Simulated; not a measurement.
Timings for Rb2Te: PBE and r²SCAN

The system is a periodic cell of composition Rb2Te. A run at the r²SCAN level (3 atoms, 6×6×6 k mesh) finished in 57 s, on 1 thread of an Intel Xeon 6975P-C (Granite Rapids). Every run below took under a minute.

Cell: 3 atoms, edges of 6.085 Å, angles of 59.9°, 53.02 Å³ per atom. Single points with forces, stress, bands on a path, DOS, Bader charges, populations and fields on a grid, computed with an electronic-structure code. Settings: a 6×6×6 k mesh; no spin polarisation. Each one ran with 1 thread of an Intel Xeon 6975P-C (Granite Rapids).

Method  Basis        Gap (eV)  Pressure (GPa)  Wall time
PBE     PAW, 420 eV  1.89      0.0             36 s
r²SCAN  PAW, 500 eV  2.26      −0.2            57 s

No cost ratio is given, since the runs differ in settings.

The r²SCAN run was launched with:
    dft run input.yaml --threads 1 --pin off --max-ram 2560MiB --backend cpu --events-out ev --progress --plain --runs-dir out

Each time is the wall time of a single run on a shared host, where other jobs can slow it. The times of the program are those of a development build of December 2026. Gaps are read on the k mesh, which can miss the band edges. The results hold for the settings shown, and need not be converged.
